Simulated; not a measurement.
# ThAs: results and run times by method

The system is a crystal of composition ThAs. A run at the HSE06 level (4 atoms, 6×6×4 k mesh) took 91 s, on 2 threads of an Intel Xeon Platinum 8488C (Sapphire Rapids). Every run below took under five minutes.

Cell: 4 atoms, space group P6_3/mmc, edges of 4.147, 4.147 and 7.271 Å, angles of 90°, 90° and 120°, 27.07 Å³ per atom. Single points with forces, stress, populations and fields on a grid, run with an electronic-structure code. Settings: no spin polarisation. Hardware for each run: 2 threads of an Intel Xeon Platinum 8488C (Sapphire Rapids).

| Method | Basis | k mesh | Gap (eV) | Pressure (GPa) | Wall time | Notes |
| --- | --- | --- | --- | --- | --- | --- |
| PBE | PAW, 420 eV | 10×10×6 | none | 0.0 | 34 s | also bands on a path, DOS and Bader charges |
| r²SCAN | PAW, 500 eV | 10×10×6 | none | 0.2 | 12 s |  |
| HSE06 | PAW, 420 eV | 6×6×4 | none | −1.2 | 91 s |  |

No ratio to PBE is drawn for r²SCAN or HSE06, since the runs differ in settings.

The HSE06 run was launched with `dft run input.yaml --threads 2 --pin off --max-ram 3072MiB --backend cpu --events-out ev --progress --plain --runs-dir out`.

Times are wall-clock times, each measured once on a shared host, where other jobs can slow it. The program was a development build of December 2026, and later builds may differ in speed. Results belong to these settings; their convergence is not shown here.
